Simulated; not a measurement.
# The cost of calculations on KBNCl

KBNCl has 4 atoms, and is taken here as neutral and with spin multiplicity 1. A run at the r²SCAN-D4/def2-SVP level (70 basis functions) needed 2.3 s, on 1 thread of an Intel Xeon Platinum 8259CL (Cascade Lake). Every run below took under ten seconds.

Neighbour distances: K–N 2.31 Å, K–B 3.55 Å, B–Cl 1.69 Å, B–N 1.25 Å. Single points, run with an electronic-structure code. Hardware for each run: 1 thread of an Intel Xeon Platinum 8259CL (Cascade Lake).
- r²SCAN-D4 (def2-SVP, 70 functions; no search from other starts): 2.3 s; energy −1139.39411 hartree
- HF (STO-3G, 32 functions): 0.32 s; energy −1125.81746 hartree

No cost ratio is given, since the runs differ in settings.

The r²SCAN-D4/def2-SVP run was launched with `dft run input.yaml --threads 1 --pin off --max-ram 2610MiB --events-out events.jsonl --progress --plain --runs-dir runs`.

Times are wall-clock times, each measured once on a shared host, where other jobs can slow it. The program was a development build of December 2026, and later builds may differ in speed. Unless noted, its times include a search for a lower state from other starts. The results hold for the settings shown, and need not be converged.
